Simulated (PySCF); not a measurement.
UNO at 4 levels of theory: results, times and hardware

UNO has 3 atoms, and is taken here with a charge of +1 and with spin multiplicity 1. A run at the TPSSh level (115 basis functions) took 5.3 s in PySCF, on 2 threads of an Intel Xeon 6975P-C (Granite Rapids), building on an earlier run. Every run below took under ten seconds.

Neighbour distances: U–O 1.75 Å, U–N 1.70 Å. Single points with forces, computed with PySCF 2.14.0. Settings: U Stuttgart RSC 1997 with ECP60, O def2-SVP, N def2-SVP (115 functions); density fitting; started from an earlier run. Hardware for each run: 2 threads of an Intel Xeon 6975P-C (Granite Rapids).

Method  Energy (hartree)  HOMO–LUMO gap (eV)  Wall time
M06-L   −606.63354        1.05                6.7 s
HF      −604.20243        12.65               2.9 s
TPSSh   −606.42119        2.40                5.3 s
ωB97X   −606.49899        9.68                6.1 s

No ratio to M06-L is drawn for TPSSh or ωB97X, because of a start from an earlier run.

The TPSSh run was launched with:
    OMP_NUM_THREADS=2 python run.py

Each time is the wall time of a single run on a shared host, where other jobs can slow it. Results belong to these settings; their convergence is not shown here.
